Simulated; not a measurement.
# GeP2F2: results and run times by method

GeP2F2 (SMILES F[P]1(F)=[Ge]=[P]1) has 5 atoms, and is taken here as neutral and with spin multiplicity 1. A run at the CCSD(T)/def2-SVP level (96 basis functions) took 29 s, on 1 thread of an AMD EPYC (Zen 3). Every run below took under a minute.

Neighbour distances: Ge–P 2.27 to 2.35 Å, P–P 2.06 Å, P–F 1.61 Å. Single points, run with an electronic-structure code. Hardware for each run: 1 thread of an AMD EPYC (Zen 3).
- PBE0 (def2-TZVPD, 220 functions; also forces): 40 s; energy −2958.87633 hartree, HOMO–LUMO gap 4.59 eV, dipole 1.96 D
- MP2 (def2-TZVPP, 194 functions; 21 frozen orbitals): 24 s; energy −2956.90559 hartree, correlation energy −1.02322 hartree
- CCSD(T) (def2-SVP, 96 functions; 21 frozen orbitals): 29 s; energy −2955.94958 hartree, correlation energy −0.85078 hartree

No ratio to PBE0/def2-TZVPD is drawn for MP2/def2-TZVPP or CCSD(T)/def2-SVP, since the runs differ in settings.

The CCSD(T)/def2-SVP run was launched with `dft run input.yaml --threads 1 --pin off --max-ram 2610MiB --events-out events.jsonl --progress --plain --runs-dir runs`.

Each time is the wall time of a single run on a shared host, where other jobs can slow it. The program was a development build of December 2026, and later builds may differ in speed. Unless noted, its times include a search for a lower state from other starts. The results hold for the settings shown, and need not be converged.
